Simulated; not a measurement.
# CdTlBr3 at 2 levels of theory: results, times and hardware

The system is a crystal of composition CdTlBr3. A run at the r²SCAN level (10 atoms, 6×6×2 k mesh) needed 38 s, on 1 thread of an Intel Xeon Platinum 8259CL (Cascade Lake). Every run below took under a minute.

Starting cell: 10 atoms, space group P6_3/mmc, edges of 4.342, 4.342 and 15.791 Å, angles of 90°, 90° and 120°, 25.78 Å³ per atom. Relaxation of cell and atoms, computed with an electronic-structure code. Settings: plane waves to 420 eV with PAW; a 3×3×1 k mesh; no spin polarisation. PBE took 23 s on 1 thread of an Intel Xeon Platinum 8259CL (Cascade Lake). Result: relaxed volume 36.92 Å³/atom, gap 2.22 eV.

Another cell: 10 atoms, space group P6_3/mmc, edges of 5.039, 5.039 and 17.263 Å, angles of 90°, 90° and 120°, 37.96 Å³ per atom. Single point with forces and stress, run with an electronic-structure code. Settings: plane waves to 500 eV with PAW; a 6×6×2 k mesh; no spin polarisation. r²SCAN took 38 s on 1 thread of an Intel Xeon Platinum 8259CL (Cascade Lake). Result: gap 2.74 eV, pressure −0.9 GPa, largest force 0.079 eV/Å.

The r²SCAN run was launched with `dft run input.yaml --threads 1 --pin off --max-ram 2560MiB --backend cpu --events-out ev --progress --plain --runs-dir out`.

Times are wall-clock times, each measured once on a shared host, where other jobs can slow it. The program was a development build of December 2026, and later builds may differ in speed. Gaps are read on the k mesh, which can miss the band edges. The results hold for the settings shown, and need not be converged.
